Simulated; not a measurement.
# C3H9Cl3GaN at 10 levels of theory: results, times and hardware

C3H9Cl3GaN has 17 atoms, and is taken here as neutral and with spin multiplicity 1. A run at the CCSD(T)/def2-SVP level (159 basis functions) needed 57 s, on 8 threads of an AMD EPYC 7R43 (Zen 3). Every run below took under five minutes.

Neighbour distances: Ga–Cl 2.17 Å, Ga–N 2.07 Å, C–N 1.47 Å, C–H 1.10 Å. Single points, run with an electronic-structure code.

| Method | Basis | Energy (hartree) | Dipole (D) | Wall time | Hardware | Notes |
| --- | --- | --- | --- | --- | --- | --- |
| LDA | def2-TZVPP | −3471.19411 | 6.25 | 3.6 s | 8 threads, AMD EPYC 7R43 (Zen 3) | also forces |
| PBE-D4 | def2-TZVPP | −3479.17760 | 6.24 | 4.9 s | 8 threads, AMD EPYC 7R43 (Zen 3) | also forces |
| B97M-V | def2-TZVPP | −3479.52875 | 6.26 | 16 s | 8 threads, AMD EPYC 7R43 (Zen 3) | also forces |
| r²SCAN-D4 | def2-TZVPP | −3480.06154 | 6.42 | 8.6 s | 8 threads, AMD EPYC 7R43 (Zen 3) | also forces |
| B3LYP-D4 | def2-TZVPP | −3480.38688 | 6.39 | 13 s | 8 threads, AMD EPYC 7R43 (Zen 3) | also forces |
| PBE0-D4 | def2-TZVPP | −3479.35833 | 6.41 | 14 s | 8 threads, AMD EPYC 7R43 (Zen 3) | also forces |
| ωB97M-V | def2-TZVPP | −3480.00085 | 6.39 | 23 s | 8 threads, AMD EPYC 7R43 (Zen 3) | also forces |
| B2PLYP | def2-TZVPP | −3479.34565 | – | 13 s | 8 threads, AMD EPYC 7R43 (Zen 3) |  |
| MP2 | def2-TZVPP | −3476.90556 | – | 12 s | 8 threads, AMD EPYC 7R43 (Zen 3) |  |
| CCSD(T) | def2-SVP (159 functions) | −3475.78643 | – | 57 s | 8 threads, AMD EPYC 7R43 (Zen 3) |  |
| CCSD(T) | def2-TZVP | −3476.86057 | – | 3.7 min | 8 threads, Arm Neoverse V1 |  |

With matching settings and hardware, r²SCAN-D4/def2-TZVPP took about 1.7 times as long as PBE-D4/def2-TZVPP, and ωB97M-V/def2-TZVPP about 4.6 times. No ratio to PBE-D4/def2-TZVPP is drawn for some of the others, since the runs differ in hardware or settings.

Neighbour distances: Ga–Cl 2.17 Å, Ga–N 2.07 Å, C–N 1.47 Å, C–H 1.10 Å. Single points, run with an electronic-structure code. Each one ran with one NVIDIA H100 GPU and 4 threads of an AMD EPYC 7R13 (Zen 3).

| Method | Basis | Energy (hartree) | Wall time |
| --- | --- | --- | --- |
| B2PLYP | def2-TZVPP | −3479.34564 | 2.5 s |
| MP2 | def2-TZVPP | −3476.90557 | 2.8 s |
| CCSD(T) | def2-TZVP | −3477.01686 | 10 s |

No ratio to B2PLYP/def2-TZVPP is drawn for MP2/def2-TZVPP or CCSD(T)/def2-TZVP, because of different settings or a GPU on a shared host.

The CCSD(T)/def2-SVP run was launched with `dft run input.yaml --threads 8 --pin off --max-ram 18432MiB --backend cpu --events-out ev --progress --plain --runs-dir out`.

Each time is the wall time of a single run on a host shared with other jobs, which makes it rough. Other jobs may have used the GPU too. The times of the program are those of a development build of December 2026. Unless noted, its times include a search for a lower state from other starts. The results hold for the settings shown, and need not be converged.
